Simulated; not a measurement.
# Li2Mg: results and run times by method

The system is a crystal of composition Li2Mg. A run at the r²SCAN level (6 atoms, 8×8×8 k mesh) took 95 s, on 2 threads of an Intel Xeon at 2.5 GHz (Skylake/Cascade Lake). Every run below took under five minutes.

Cell: 6 atoms, space group C2/c, edges of 5.266, 5.266 and 5.848 Å, angles of 91.1°, 116° and 119.5°, 20.17 Å³ per atom. Single points with forces, stress, Bader charges and fields on a grid, run with an electronic-structure code. Settings: plane waves to 500 eV with PAW; an 8×8×8 k mesh; no spin polarisation. Each run used 2 threads of an Intel Xeon at 2.5 GHz (Skylake/Cascade Lake).

| Method | Gap (eV) | Pressure (GPa) | Largest force (eV/Å) | Wall time |
| --- | --- | --- | --- | --- |
| LDA | none | −1.1 | 0.031 | 94 s |
| r²SCAN | none | 0.5 | 0.037 | 95 s |

No ratio is drawn from the two times, since the runs differ in settings.

The r²SCAN run was launched with `dft run input.yaml --threads 2 --pin off --max-ram 4096MiB --backend cpu --events-out ev --progress --plain --runs-dir out`.

Times are wall-clock times, each measured once on a host shared with other jobs, which makes it rough. The times of the program are those of a development build of December 2026. Results belong to these settings; their convergence is not shown here.
